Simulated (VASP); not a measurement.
# Re: results and run times by method

The system is a crystal of composition Re. A relaxation of cell and atoms at the r²SCAN level (2 atoms, 7×7×7 k mesh) needed 4.8 min in VASP, with 1 MPI rank on an AMD EPYC (Zen 5).

Starting cell: 2 atoms, space group Fd-3m, edges of 3.783 Å, angles of 60°, 19.14 Å³ per atom. Relaxations of cell and atoms, computed with VASP 6.6.1. Settings: no spin polarisation.
- PBE (plane waves to 600 eV with PAW (Re); 14×14×14 mesh): 1.7 min with 1 MPI rank on an AMD EPYC (Zen 5); relaxed volume 22.34 Å³/atom, no gap
- r²SCAN (plane waves to 660 eV with PAW (Re); 7×7×7 mesh): 4.8 min with 1 MPI rank on an AMD EPYC (Zen 5); relaxed volume 21.92 Å³/atom, no gap
- r²SCAN (plane waves to 660 eV with PAW (Re); 8×8×8 mesh): 7.0 min with 1 MPI rank on an Intel Xeon 6975P-C (Granite Rapids); relaxed volume 21.88 Å³/atom, no gap

No ratio to PBE is drawn for r²SCAN (7×7×7 mesh) or r²SCAN (8×8×8 mesh), since the runs differ in hardware or settings. The times of r²SCAN (7×7×7 mesh) and r²SCAN (8×8×8 mesh) include a first relaxation with PBE, which took 78 s and 2.4 min.

Each step of the r²SCAN (7×7×7 mesh) run was launched with `mpirun -np 1 vasp_std > vasp.out`.

Each time is the wall time of a single run on a shared host, where other jobs can slow it. Results belong to these settings; their convergence is not shown here.
